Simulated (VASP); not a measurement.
# How long does r²SCAN take for HoO?

The system is a crystal of composition HoO. A run at the r²SCAN+U level (2 atoms, 7×7×6 k mesh) finished in 51 s in VASP, with 1 MPI rank on an Intel Xeon 6975P-C (Granite Rapids). Every run below took under five minutes.

Cell: 2 atoms, space group P-6m2, edges of 3.064, 3.064 and 2.990 Å, angles of 90°, 90° and 120°, 12.16 Å³ per atom. Single points with forces and stress, run with VASP 6.6.1.

| Method | Basis | k mesh | Gap (eV) | Pressure (GPa) | Net moment (μB) | Wall time | Hardware | Notes |
| --- | --- | --- | --- | --- | --- | --- | --- | --- |
| PBE | PAW (Ho, O), 600 eV | 10×10×9 | none | 31.3 | 3.38 | 2.9 min | 1 MPI rank, AMD EPYC (Zen 5) | spin-polarised; also populations |
| r²SCAN+U | PAW (Ho, O), 520 eV | 7×7×6 | none | 27.9 | – | 51 s | 1 MPI rank, Intel Xeon 6975P-C (Granite Rapids) | U = 4 eV on Ho; no spin polarisation |

No cost ratio is given, since the runs differ in hardware and settings.

The r²SCAN+U run was launched with `mpirun -np 1 vasp_std > vasp.out`.

Times are wall-clock times, each measured once on a shared host, where other jobs can slow it. Some runs may not have reached the lowest state. The results hold for the settings shown, and need not be converged.
